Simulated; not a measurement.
# The cost of calculations on Ag9S5

Ag9S5 has 14 atoms, and is taken here as neutral and with spin multiplicity 2. A run at the RPA@PBE/def2-SVP level (369 basis functions) needed 16 s, on one NVIDIA H100 GPU and 2 threads of an AMD EPYC 7R13 (Zen 3), building on an earlier run. Every run below took under a minute.

Neighbour distances: Ag–Ag 2.82 to 3.21 Å, Ag–S 2.38 to 2.56 Å. Single points, run with an electronic-structure code. Settings: unrestricted; no search from other starts. Each run used one NVIDIA H100 GPU and 2 threads of an AMD EPYC 7R13 (Zen 3).
- PBE-D4 (def2-SVP, 369 functions; core potential; started from an earlier run): 7.5 s; energy −3312.82323 hartree
- r²SCAN-D4 (def2-TZVP, 545 functions; density fitting; core potential; started from an earlier run): 13 s; energy −3314.87946 hartree
- HF (STO-3G, 288 functions): 44 s; energy −48286.17534 hartree
- PBE0-D4 (def2-SVP, 369 functions; core potential; started from an earlier run): 12 s; energy −3312.78427 hartree
- MP2 (def2-SVP, 369 functions; 25 frozen orbitals; core potential; started from an earlier run): 16 s; energy −3306.11424 hartree, correlation energy −3.98004 hartree
- RPA@PBE (def2-SVP, 369 functions; 25 frozen orbitals; core potential; started from an earlier run): 16 s; energy −3307.30157 hartree, correlation energy −5.48214 hartree

No ratio to PBE-D4/def2-SVP is drawn for the higher levels, because of different settings or a start from an earlier run. ⟨S²⟩ of the unrestricted determinant reaches 6.02, against 0.75 for a pure spin state.

The RPA@PBE/def2-SVP run was launched with `dft run in.yaml --threads 2 --pin off --events-out ev --progress --plain --max-ram 22528MiB --backend cuda --devices 0, --max-vram 18GiB`.

Each time is the wall time of a single run on a shared host, where other jobs can slow it. Other jobs may have used the GPU too. The times of the program are those of a development build of December 2026. Results belong to these settings; their convergence is not shown here.
